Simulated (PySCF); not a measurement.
# Timings for C6H7N2PS: KT2 and PBE0

C6H7N2PS (SMILES N#CCP(N)c1ccsc1) has 17 atoms, and is taken here as neutral and with spin multiplicity 1. An NMR calculation at the PBE0/pcSseg-1 level (219 basis functions) took 39 s in PySCF, on 1 thread of an Arm Neoverse V2.

Neighbour distances include: P–N 1.71 Å, C–S 1.71 to 1.72 Å, C–P 1.83 to 1.88 Å, C–N 1.16 Å. NMR calculations, computed with PySCF 2.14.0 (with in-house routines). Settings: pcSseg-1 (219 functions); density fitting. Each run used 1 thread of an Arm Neoverse V2.
- KT2: 50 s; mean C shielding 76.2 ppm, mean H shielding 26.97 ppm, HOMO–LUMO gap 4.50 eV
- PBE0 (continuum solvent, chloroform): 39 s; mean C shielding 66.8 ppm, mean H shielding 26.68 ppm, HOMO–LUMO gap 6.43 eV

No ratio is drawn from the two times, since the runs differ in settings.

Each time is the wall time of a single run on a host shared with other jobs, which makes it rough. Results belong to these settings; their convergence is not shown here.
